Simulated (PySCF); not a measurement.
# The cost of calculations on C3H5FSe

C3H5FSe (SMILES CC(=[Se])CF) has 10 atoms, and is taken here as neutral and with spin multiplicity 1. An NMR calculation at the PBE0/pcSseg-1 level (134 basis functions) took 21 s in PySCF, on 1 thread of an Arm Neoverse N1.

Neighbour distances: C–Se 1.76 Å, C–F 1.37 Å, C–C 1.48 to 1.49 Å, C–H 1.09 to 1.10 Å. NMR calculations with field gradients and a triplet excitation, run with PySCF 2.14.0 (with in-house routines). Settings: density fitting.
- PBE0 (pcSseg-1, 134 functions): 21 s on 1 thread of an Arm Neoverse N1; mean C shielding 38.4 ppm, mean H shielding 27.13 ppm, HOMO–LUMO gap 3.91 eV
- WP04 (aug-pcSseg-1, 199 functions; also fields on a grid): 26 s on 1 thread of an Arm Neoverse V2; mean C shielding 26.1 ppm, mean H shielding 27.53 ppm, HOMO–LUMO gap 2.88 eV

No cost ratio is given, since the runs differ in hardware and settings.

Each time is the wall time of a single run on a shared host, where other jobs can slow it. Results belong to these settings; their convergence is not shown here.
